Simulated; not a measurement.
# How long does CCSD(T) take for CBClFN?

CBClFN (SMILES N#CB(F)Cl) has 5 atoms, and is taken here as neutral and with spin multiplicity 1. A run at the CCSD(T)/def2-QZVPP level (298 basis functions) needed 4.3 s, on one NVIDIA H100 GPU and 2 threads of an AMD EPYC 7R13 (Zen 3). Every run below took under ten seconds.

Neighbour distances: B–Cl 1.73 Å, B–F 1.31 Å, C–N 1.15 Å, B–C 1.54 Å. Single points, run with an electronic-structure code.

| Method | Basis | Energy (hartree) | Correlation energy (hartree) | HOMO–LUMO gap (eV) | Dipole (D) | Wall time | Hardware | Notes |
| --- | --- | --- | --- | --- | --- | --- | --- | --- |
| LDA | def2-TZVPP (166 functions) | −674.75994 | – | 4.93 | – | 1.0 s | 2 threads, AMD EPYC 7R13 (Zen 3) |  |
| BLYP-D4 | def2-TZVPP (166 functions) | −677.91673 | – | 5.04 | – | 1.6 s | 2 threads, AMD EPYC 7R13 (Zen 3) |  |
| B97M-V | def2-TZVPP (166 functions) | −677.79294 | – | 5.77 | – | 4.9 s | 2 threads, AMD EPYC 7R13 (Zen 3) |  |
| r²SCAN-D4 | def2-TZVPP (166 functions) | −677.80351 | – | 5.61 | 2.21 | 3.2 s | 2 threads, AMD EPYC 7R13 (Zen 3) | also forces |
| CAM-B3LYP-D4 | def2-TZVPP (166 functions) | −677.87853 | – | 10.00 | – | 2.5 s | 2 threads, AMD EPYC 7R13 (Zen 3) |  |
| HSE06-D4 | def2-TZVPP (166 functions) | −677.53419 | – | 6.65 | – | 2.2 s | 2 threads, AMD EPYC 7R13 (Zen 3) |  |
| PBE0-D4 | def2-TZVPP (166 functions) | −677.55211 | – | 7.44 | – | 1.9 s | 2 threads, AMD EPYC 7R13 (Zen 3) |  |
| B2PLYP | def2-TZVPP (166 functions) | −677.67286 | – | – | – | 3.6 s | 2 threads, AMD EPYC 7R13 (Zen 3) | 9 frozen orbitals |
| RPA@PBE | def2-TZVPP (166 functions) | −677.41081 | −1.32049 | – | – | 2.8 s | 2 threads, AMD EPYC 7R13 (Zen 3) | 9 frozen orbitals |
| CCSD(T) | def2-TZVPP (166 functions) | −677.05561 | −0.91142 | – | – | 2.4 s | 1 × NVIDIA H100 + 2 threads, AMD EPYC 7R13 (Zen 3) | 9 frozen orbitals |
| CCSD(T) | def2-QZVPP (298 functions) | −677.14540 | −0.97963 | – | – | 4.3 s | 1 × NVIDIA H100 + 2 threads, AMD EPYC 7R13 (Zen 3) | 9 frozen orbitals |

At the same numerical settings on the same kind of machine, PBE0-D4/def2-TZVPP took about 1.9 times as long as LDA/def2-TZVPP, B2PLYP/def2-TZVPP about 3.5 times and RPA@PBE/def2-TZVPP about 2.8 times. No ratio to LDA/def2-TZVPP is drawn for r²SCAN-D4/def2-TZVPP, CCSD(T)/def2-TZVPP or CCSD(T)/def2-QZVPP, since the runs differ in hardware or settings.

The CCSD(T)/def2-QZVPP run was launched with `dft run in.yaml --threads 2 --pin off --events-out ev --progress --plain --max-ram 32768MiB --backend cuda --devices 0, --max-vram 18GiB`.

Each time is the wall time of a single run on a host shared with other jobs, which makes it rough. Other jobs may have used the GPU too. The program was a development build of December 2026, and later builds may differ in speed. Unless noted, its times include a search for a lower state from other starts. Results belong to these settings; their convergence is not shown here.
